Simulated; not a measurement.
# What PBEsol and HSE06 cost for Zn8Ga16HO31

The system is a supercell of composition Zn8Ga16HO31 with a charge of +1 per cell. A relaxation of the atoms at the HSE06 level (56 atoms, 1×1×1 shifted k mesh) took 26 s, on one NVIDIA GB300 GPU and 8 threads of an Arm Neoverse V2. Every run below took under a minute.

Starting cell: 56 atoms, edges of 8.340 Å, angles of 90°, 10.36 Å³ per atom. Relaxation of the atoms, run with an electronic-structure code. Further output: populations and analysis of states. Settings: plane waves to 420 eV with PAW; a 1×1×1 shifted k mesh; no spin polarisation; symmetry off. HSE06 took 26 s on one NVIDIA GB300 GPU and 8 threads of an Arm Neoverse V2. Result: gap 5.61 eV.

Starting cell: 56 atoms, edges of 8.340 Å, angles of 90°, 10.36 Å³ per atom. Its atoms' positions may differ from those above. Relaxation of the atoms, computed with an electronic-structure code. Further output: populations. Settings: plane waves to 420 eV with PAW; a 1×1×1 shifted k mesh; no spin polarisation; symmetry off. PBEsol took 5.6 s on one NVIDIA GB300 GPU and 8 threads of an Arm Neoverse V2. Result: gap 3.79 eV.

The HSE06 run was launched with `dft run in.yaml --threads 8 --pin off --max-ram 118750MiB --runs-dir r --events-out ev --progress --plain --backend cuda --devices 0,`.

Each time is the wall time of a single run on a host shared with other jobs, which makes it rough. Other jobs may have used the GPU too. The times of the program are those of a development build of December 2026. Gaps lie between the cell's highest filled and lowest empty level on the k mesh. The 1×1×1 mesh is coarse, and a denser one would cost more. Results belong to these settings; their convergence is not shown here.
